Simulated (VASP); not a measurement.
How long does HSE06 take for Si3C?

The system is a periodic cell of composition Si3C. A run at the HSE06 level (64 atoms, 1×1×1 k mesh) finished in 2.7 min in VASP, on one NVIDIA H100 GPU and 1 MPI rank on an AMD EPYC 7R13 (Zen 3). Every run below took under five minutes.

Cell: 64 atoms, space group P1, edges of 9.833 Å, angles of 90°, 14.86 Å³ per atom. Single points with forces and stress, run with VASP 6.6.1. Settings: plane waves to 520 eV with PAW (C, Si); no spin polarisation.

Method  k mesh         Gap (eV)  Pressure (GPa)  Largest force (eV/Å)  Wall time  Hardware                                             Notes
PBEsol  1×1×1 shifted  –         0.1             0.097                 4.4 min    1 MPI rank, Intel Xeon 6975P-C (Granite Rapids)      also fields on a grid
HSE06   1×1×1          0.68      −0.5            0.624                 2.7 min    1 × NVIDIA H100 + 1 MPI rank, AMD EPYC 7R13 (Zen 3)  PRECFOCK = Fast

No ratio is drawn from the two times, since the runs differ in hardware and settings. The time of HSE06 includes a first step with PBE, which took 36 s. A busy host probably lengthened the runs of PBEsol and HSE06.

Each step of the HSE06 run was launched with:
    mpirun -np 1 vasp_gam > vasp.out

Each time is the wall time of a single run on a shared host, where other jobs can slow it. Other jobs may have used the GPU too. Gaps are read on the k mesh, which can miss the band edges. The results hold for the settings shown, and need not be converged.
